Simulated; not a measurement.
# How long does r²SCAN take for Yb2Tl?

The system is a crystal of composition Yb2Tl. A run at the r²SCAN level (6 atoms, 8×8×4 k mesh) finished in 2.1 min, on 1 thread of an Intel Xeon Platinum 8259CL (Cascade Lake). Every run below took under five minutes.

Starting cell: 6 atoms, space group P4/mmm, edges of 3.861, 3.861 and 12.640 Å, angles of 90°, 31.40 Å³ per atom. Relaxation of cell and atoms, computed with an electronic-structure code. Settings: plane waves to 420 eV with PAW; an 8×8×4 k mesh; no spin polarisation. PBE took 2.0 min on 1 thread of an Intel Xeon Platinum 8259CL (Cascade Lake). Result: relaxed volume 31.41 Å³/atom, no gap.

Another cell: 6 atoms, space group P4/mmm, edges of 3.864, 3.864 and 12.623 Å, angles of 90°, 31.41 Å³ per atom. Single point with forces and stress, computed with an electronic-structure code. Settings: plane waves to 500 eV with PAW; an 8×8×4 k mesh; no spin polarisation. r²SCAN took 2.1 min on 1 thread of an Intel Xeon Platinum 8259CL (Cascade Lake). Result: no gap, pressure −1.2 GPa, largest force 0.185 eV/Å.

The r²SCAN run was launched with `dft run input.yaml --threads 1 --pin off --max-ram 2560MiB --backend cpu --events-out ev --progress --plain --runs-dir out`.

Each time is the wall time of a single run on a host shared with other jobs, which makes it rough. The program was a development build of December 2026, and later builds may differ in speed. Results belong to these settings; their convergence is not shown here.
